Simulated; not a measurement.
# The cost of calculations on C10H8O4W

C10H8O4W has 23 atoms, and is taken here with a charge of −1 and with spin multiplicity 2. A run at the PBE0-D4/def2-SVP level (268 basis functions) needed 56 s, on 4 threads of an Arm Neoverse V2. Every run below took under five minutes.

Neighbour distances: W–C 1.99 to 2.42 Å, C–O 1.16 to 1.21 Å, C–C 1.42 to 1.51 Å, C–H 1.09 to 1.10 Å. Single points, run with an electronic-structure code. Settings: def2-SVP (268 functions); unrestricted; no search from other starts; core potential. Hardware for each run: 4 threads of an Arm Neoverse V2.

| Method | Energy (hartree) | Wall time | Notes |
| --- | --- | --- | --- |
| PBE-D4 | −752.74490 | 26 s | started from an earlier run |
| r²SCAN-D4 | −753.12655 | 97 s | started from an earlier run |
| PBE0-D4 | −752.68355 | 56 s |  |

No ratio to PBE-D4 is drawn for r²SCAN-D4 or PBE0-D4, because of different settings or a start from an earlier run. The highest filled level lies above zero in at least one run, where the extra charge is then held only by the finite basis.

The PBE0-D4 run was launched with `dft run in.yaml --threads 4 --pin off --events-out ev --progress --plain --max-ram 6963MiB`.

Each time is the wall time of a single run on a shared host, where other jobs can slow it. The program was a development build of December 2026, and later builds may differ in speed. The results hold for the settings shown, and need not be converged.
